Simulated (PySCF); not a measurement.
# Timings for C5H10N2Si2: CAM-B3LYP and PBE0

C5H10N2Si2 (SMILES N[SiH]([SiH3])c1ccncc1) has 19 atoms, and is taken here as neutral and with spin multiplicity 1. An NMR calculation at the PBE0/pcSseg-1 level (217 basis functions) needed 70 s in PySCF, on 1 thread of an Arm Neoverse N1. Every run below took under five minutes.

Neighbour distances include: Si–Si 2.35 Å, Si–N 1.74 Å, Si–C 1.88 Å, C–N 1.33 Å. TDDFT calculation with polarisability, run with PySCF 2.14.0 (with in-house routines). Settings: def2-SVPD (268 functions); density fitting; continuum solvent, cyclohexane. CAM-B3LYP (6 singlets) took 2.2 min on 1 thread of an Arm Neoverse N1. Result: lowest singlet excitation 4.83 eV, HOMO–LUMO gap 8.56 eV.

The geometry is the same as above. NMR calculation, run with PySCF 2.14.0 (with in-house routines). Settings: pcSseg-1 (217 functions); density fitting; continuum solvent, methanol. PBE0 took 70 s on 1 thread of an Arm Neoverse N1. Result: mean C shielding 37.6 ppm, mean H shielding 26.15 ppm, HOMO–LUMO gap 6.09 eV.

Times are wall-clock times, each measured once on a host shared with other jobs, which makes it rough. Results belong to these settings; their convergence is not shown here.
